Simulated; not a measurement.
Ti6ZnO16 at 3 levels of theory: results, times and hardware

The system is a supercell of composition Ti6ZnO16 with a charge of −4 per cell. A run at the HSE06 level (23 atoms, 1×1×1 shifted k mesh) took 8.5 s, on 8 threads of an Intel Xeon 6975P-C (Granite Rapids).

Cell: 23 atoms, edges of 6.567, 6.567 and 5.927 Å, angles of 90°, 11.11 Å³ per atom. Single points with forces, run with an electronic-structure code. Settings: no spin polarisation. Hardware for each run: 8 threads of an Intel Xeon 6975P-C (Granite Rapids).

Method  Basis                         k mesh         Gap (eV)  Largest force (eV/Å)  Wall time
PBE     PAW (an earlier set), 420 eV  2×2×2 shifted  1.93      0.144                 2.3 s
r²SCAN  PAW (an earlier set), 500 eV  1×1×1 shifted  2.27      0.445                 2.4 s
HSE06   PAW (an earlier set), 420 eV  1×1×1 shifted  3.54      1.205                 8.5 s

No ratio to PBE is drawn for r²SCAN or HSE06, since the runs differ in settings.

The HSE06 run was launched with:
    dft run input.yaml --threads 8 --pin off --max-ram 19783MiB --backend cpu --events-out ev --progress --plain --runs-dir out

Times are wall-clock times, each measured once on a shared host, where other jobs can slow it. The program was a development build of December 2026, and later builds may differ in speed. Gaps lie between the cell's highest filled and lowest empty level on the k mesh. The 1×1×1 mesh is coarse, and a denser one would cost more. Results belong to these settings; their convergence is not shown here.
